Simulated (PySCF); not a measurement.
# How long does B3LYP take for DyBr2?

DyBr2 has 3 atoms, and is taken here with a charge of +2 and with spin multiplicity 1. A run at the B3LYP level (94 basis functions) needed 4.9 s in PySCF, on 2 threads of an Arm Neoverse V1, building on an earlier run. Every run below took under ten seconds.

Neighbour distances: Dy–Br 2.40 Å. Single points with forces, computed with PySCF 2.14.0. Settings: Dy lcecp-2-SVP with ECP54, Br def2-SVP (94 functions); density fitting; 8 f electrons in the core, outside the multiplicity; started from an earlier run. Each run used 2 threads of an Arm Neoverse V1.

| Method | Energy (hartree) | HOMO–LUMO gap (eV) | Wall time |
| --- | --- | --- | --- |
| BLYP | −5191.09305 | 2.26 | 5.7 s |
| B3LYP | −5191.11949 | 3.78 | 4.9 s |

No cost ratio is given, because of a start from an earlier run.

The B3LYP run was launched with `OMP_NUM_THREADS=2 python run.py`.

Each time is the wall time of a single run on a shared host, where other jobs can slow it. The results hold for the settings shown, and need not be converged.
